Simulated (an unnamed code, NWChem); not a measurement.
# How long does MP2 take for SnI2?

SnI2 (SMILES [I][Sn][I]) has 3 atoms, and is taken here as neutral and with spin multiplicity 1. A run at the MP2/def2-QZVPP level (234 basis functions) took 8.1 s in the unnamed code, on 4 threads of an Intel Xeon at 2.7 GHz.

Neighbour distances: Sn–I 2.73 Å. Single points, computed with the unnamed code. Settings: core potential. Each one ran with 4 threads of an Intel Xeon at 2.7 GHz.

| Method | Basis | Energy (hartree) | Correlation energy (hartree) | Wall time | Notes |
| --- | --- | --- | --- | --- | --- |
| LDA | def2-TZVPP | −808.67838 | – | 0.93 s |  |
| PBE-D4 | def2-TZVPP | −809.82110 | – | 1.6 s |  |
| r²SCAN-D4 | def2-TZVPP | −810.15185 | – | 2.5 s |  |
| B3LYP-D4 | def2-TZVPP | −810.11116 | – | 2.0 s |  |
| PBE0-D4 | def2-SVP (78 functions) | −809.85017 | – | 1.4 s |  |
| ωB97M-V | def2-TZVPP | −809.75289 | – | 6.6 s |  |
| B2PLYP | def2-TZVPP | −809.29630 | – | 3.9 s | 12 frozen orbitals |
| MP2 | def2-QZVPP (234 functions) | −808.64657 | −1.84644 | 8.1 s | 12 frozen orbitals |
| CCSD(T) | def2-TZVPP | −808.04564 | −1.24969 | 14 s | 12 frozen orbitals |

With matching settings and hardware, ωB97M-V/def2-TZVPP took about 4.2 times as long as PBE-D4/def2-TZVPP, B2PLYP/def2-TZVPP about 2.5 times and CCSD(T)/def2-TZVPP about 8.9 times. No ratio to PBE-D4/def2-TZVPP is drawn for PBE0-D4/def2-SVP or MP2/def2-QZVPP, since the runs differ in settings.

Neighbour distances: Sn–I 2.73 Å. Single points, run with NWChem 7.3.0. Each run used 1 thread of an AMD EPYC 9R45 (Zen 5).

| Method | Basis | Energy (hartree) | HOMO–LUMO gap (eV) | Dipole (D) | Notes |
| --- | --- | --- | --- | --- | --- |
| r²SCAN | 3-21G (93 functions) | −19778.52986 | – | – | also forces |
| HF | 3-21G (93 functions) | −19770.98598 | – | 3.46 | also forces |
| CAM-B3LYP | STO-3G (81 functions) | −19671.71883 | 5.71 | 2.44 | also forces |
| B2PLYP | 3-21G (93 functions) | −19776.81674 | – | – | 54 frozen orbitals |

No ratio to r²SCAN/3-21G is drawn for CAM-B3LYP/STO-3G or B2PLYP/3-21G, since the runs differ in settings.

The MP2/def2-QZVPP run was launched with `dft run input.yaml --threads 4 --pin off --max-ram 10240MiB --backend cpu --events-out ev --progress --plain --runs-dir out`.

Times are wall-clock times, each measured once on a shared host, where other jobs can slow it. The unnamed code was a development build of December 2026, and later builds may differ in speed. Unless noted, its times include a search for a lower state from other starts. Results belong to these settings; their convergence is not shown here.
